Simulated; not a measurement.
# GaSiH3OCl at 2 levels of theory: results, times and hardware

GaSiH3OCl has 7 atoms, and is taken here with a charge of +1 and with spin multiplicity 1. A run at the r²SCAN-D4/def2-SVP level (97 basis functions) took 1.6 s, on 1 thread of an Intel Xeon 6975P-C (Granite Rapids). Every run below took under ten seconds.

Neighbour distances include: Ga–Cl 2.55 Å, Ga–O 2.24 Å, Si–O 1.54 Å, Cl–H 1.28 Å. Single points, computed with an electronic-structure code. Hardware for each run: 1 thread of an Intel Xeon 6975P-C (Granite Rapids).
- r²SCAN-D4 (def2-SVP, 97 functions; no search from other starts): 1.6 s; energy −2750.70499 hartree, HOMO–LUMO gap 4.44 eV
- HF (STO-3G, 44 functions): 0.84 s; energy −2716.38664 hartree

No ratio is drawn from the two times, since the runs differ in settings.

The r²SCAN-D4/def2-SVP run was launched with `dft run input.yaml --threads 1 --pin off --max-ram 2610MiB --events-out events.jsonl --progress --plain --runs-dir runs`.

Times are wall-clock times, each measured once on a shared host, where other jobs can slow it. The times of the program are those of a development build of December 2026. Unless noted, its times include a search for a lower state from other starts. Results belong to these settings; their convergence is not shown here.
